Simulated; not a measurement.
# The cost of calculations on AlNH3O

AlNH3O (SMILES [NH2][AlH][O-]) has 6 atoms, and is taken here with a charge of −1 and with spin multiplicity 1. A run at the CCSD(T)/def2-SVPD level (91 basis functions) finished in 4.2 s, on 1 thread of an Intel Xeon 6975P-C (Granite Rapids). Every run below took under ten seconds.

Neighbour distances: Al–O 1.66 Å, Al–N 1.83 Å, Al–H 1.63 Å, N–H 1.01 Å. Single points, computed with an electronic-structure code. Hardware for each run: 1 thread of an Intel Xeon 6975P-C (Granite Rapids).

| Method | Basis | Energy (hartree) | Correlation energy (hartree) | HOMO–LUMO gap (eV) | Wall time | Notes |
| --- | --- | --- | --- | --- | --- | --- |
| PBE0 | def2-TZVPD (147 functions) | −374.10192 | – | 4.51 | 2.0 s | also forces |
| MP2 | def2-TZVPPD (176 functions) | −373.67334 | −0.57341 | – | 2.1 s | 7 frozen orbitals |
| CCSD(T) | def2-SVPD (91 functions) | −373.37534 | −0.51204 | – | 4.2 s | 7 frozen orbitals |

No ratio to PBE0/def2-TZVPD is drawn for MP2/def2-TZVPPD or CCSD(T)/def2-SVPD, since the runs differ in settings.

Another geometry was used too. Neighbour distances: Al–O 1.60 Å, Al–N 1.85 Å, Al–H 1.59 Å, N–H 1.01 Å. Single point, run with an electronic-structure code. Settings: def2-SVPD (91 functions); no search from other starts. r²SCAN-D4 took 0.94 s on 1 thread of an Intel Xeon 6975P-C (Granite Rapids). Result: energy −374.03493 hartree, HOMO–LUMO gap 3.90 eV.

The highest filled level lies above zero in at least one run, where the extra charge is then held only by the finite basis.

The CCSD(T)/def2-SVPD run was launched with `dft run input.yaml --threads 1 --pin off --max-ram 2610MiB --events-out events.jsonl --progress --plain --runs-dir runs`.

Times are wall-clock times, each measured once on a shared host, where other jobs can slow it. The program was a development build of December 2026, and later builds may differ in speed. Unless noted, its times include a search for a lower state from other starts. The results hold for the settings shown, and need not be converged.
